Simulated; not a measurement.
What PBE and CCSD(T) cost for CH5BOSi

CH5BOSi has 9 atoms, and is taken here as neutral and with spin multiplicity 1. A run at the CCSD(T)/def2-TZVPP level (205 basis functions) took 90 s, on 2 threads of an Arm Neoverse V1. Every run below took under five minutes.

Neighbour distances include: Si–O 2.17 Å, Si–C 2.10 Å, B–Si 1.91 Å, B–C 1.47 Å. Single points, computed with an electronic-structure code. Settings: def2-TZVPP (205 functions). Each run used 2 threads of an Arm Neoverse V1.

Method     Energy (hartree)  Correlation energy (hartree)  HOMO–LUMO gap (eV)  Wall time  Notes
PBE-D4     −430.33907        –                             –                   2.6 s
r²SCAN-D4  −430.54808        –                             –                   6.0 s
B3LYP-D4   −430.69508        –                             –                   3.1 s
PBE0-D4    −430.37279        –                             4.70                3.7 s
ωB97M-V    −430.57829        –                             –                   12 s
CCSD(T)    −429.92132        −0.70412                      –                   90 s       8 frozen orbitals

With matching settings and hardware, r²SCAN-D4 took about 2.3 times as long as PBE-D4, ωB97M-V about 4.4 times and CCSD(T) about 34 times.

The CCSD(T) run was launched with:
    dft run in.yaml --threads 2 --pin off --events-out ev --progress --plain --max-ram 4352MiB

Times are wall-clock times, each measured once on a host shared with other jobs, which makes it rough. The times of the program are those of a development build of December 2026. Unless noted, its times include a search for a lower state from other starts. Results belong to these settings; their convergence is not shown here.
